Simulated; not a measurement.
The cost of calculations on C6H17AlO

C6H17AlO has 25 atoms, and is taken here as neutral and with spin multiplicity 1. A run at the CCSD(T)/def2-SVP level (189 basis functions) took 88 s, on 8 threads of an Intel Xeon Platinum 8259CL (Cascade Lake).

Neighbour distances include: Al–O 1.92 Å, Al–C 1.96 to 2.13 Å, C–C 1.53 Å, Al–H 1.81 Å. The geometry comes from a search for a transition state. Single points, computed with an electronic-structure code. Each run used 8 threads of an Intel Xeon Platinum 8259CL (Cascade Lake).

Method     Basis                     Energy (hartree)  Dipole (D)  Wall time  Notes
LDA        def2-TZVPP                −552.78524        1.62        6.6 s      also forces
PBE-D4     def2-TZVPP                −556.11886        1.63        7.8 s      also forces
B97M-V     def2-TZVPP                −556.58809        1.72        26 s       also forces
r²SCAN-D4  def2-TZVPP                −556.45600        1.70        13 s       also forces
B3LYP-D4   def2-TZVPP                −556.73584        1.68        16 s       also forces
PBE0-D4    def2-TZVPP                −556.18659        1.67        16 s       also forces
ωB97M-V    def2-TZVPP                −556.46979        1.72        32 s       also forces
PBE-QIDH   def2-TZVPP                −556.04230        –           26 s
MP2        def2-TZVPP                −555.42861        –           18 s
CCSD(T)    def2-SVP (189 functions)  −554.86001        –           88 s

At the same numerical settings on the same kind of machine, r²SCAN-D4/def2-TZVPP took about 1.6 times as long as PBE-D4/def2-TZVPP, and ωB97M-V/def2-TZVPP about 4.0 times. No ratio to PBE-D4/def2-TZVPP is drawn for PBE-QIDH/def2-TZVPP, MP2/def2-TZVPP or CCSD(T)/def2-SVP, since the runs differ in settings.

The CCSD(T)/def2-SVP run was launched with:
    dft run input.yaml --threads 8 --pin off --max-ram 18432MiB --backend cpu --events-out ev --progress --plain --runs-dir out

Each time is the wall time of a single run on a host shared with other jobs, which makes it rough. The times of the program are those of a development build of December 2026. Unless noted, its times include a search for a lower state from other starts. Results belong to these settings; their convergence is not shown here.
